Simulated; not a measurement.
# BSiNH2OClF: results and run times by method

BSiNH2OClF (SMILES N[Si]1(Cl)OB1F) has 8 atoms, and is taken here as neutral and with spin multiplicity 1. A geometry optimisation at the PBE0-D4/def2-SVP level (102 basis functions) finished in 65 s, on 2 threads of an AMD EPYC 7R13 (Zen 3). Every run below took under five minutes.

Neighbour distances at the start include: Si–Cl 2.06 Å, Si–O 1.68 Å, Si–N 1.79 Å, B–Si 2.00 Å. Geometry optimisations, run with an electronic-structure code.
- HF (STO-3G, 40 functions; unrestricted): 95 s on 1 thread of an Intel Xeon Platinum 8259CL (Cascade Lake); energy −991.48251 hartree, dipole 2.98 D
- PBE0-D4 (def2-SVP, 102 functions): 65 s on 2 threads of an AMD EPYC 7R13 (Zen 3); energy −1004.77438 hartree, dipole 3.24 D

No cost ratio is given, since the runs differ in hardware and settings.

The PBE0-D4/def2-SVP run was launched with `dft run input.yaml --threads 2 --pin off --max-ram 3072MiB --backend cpu --events-out ev --progress --plain --runs-dir out`.

Each time is the wall time of a single run on a shared host, where other jobs can slow it. The program was a development build of December 2026, and later builds may differ in speed. Unless noted, its times include a search for a lower state from other starts. The results hold for the settings shown, and need not be converged.
